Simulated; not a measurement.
# How long does B3LYP take for C2HF2NS?

C2HF2NS has 7 atoms, and is taken here as neutral and with spin multiplicity 1. A geometry optimisation at the B3LYP/def2-SVP level (93 basis functions) finished in 13 s, on 2 threads of an AMD EPYC 9R45 (Zen 5). Every run below took under a minute.

Neighbour distances at the start: C–S 1.71 to 1.78 Å, C–F 1.35 to 1.40 Å, C–N 1.31 to 1.48 Å, C–H 1.09 Å. Geometry optimisation, run with an electronic-structure code. Settings: def2-SVP (93 functions); unrestricted. B3LYP took 13 s on 2 threads of an AMD EPYC 9R45 (Zen 5). Result: energy −729.02123 hartree, dipole 2.13 D.

Neighbour distances at the start: C–S 1.77 to 1.95 Å, C–F 1.33 Å, C–N 1.30 to 1.45 Å, C–H 1.10 Å. Geometry optimisation, run with an electronic-structure code. Settings: def2-SVP (93 functions). HF took 18 s on 1 thread of an Arm Neoverse V1. Result: energy −726.72302 hartree, dipole 2.80 D.

The B3LYP run was launched with `dft run input.yaml --threads 2 --pin off --max-ram 3072MiB --backend cpu --events-out ev --progress --plain --runs-dir out`.

Times are wall-clock times, each measured once on a host shared with other jobs, which makes it rough. The times of the program are those of a development build of December 2026. Unless noted, its times include a search for a lower state from other starts. The results hold for the settings shown, and need not be converged.
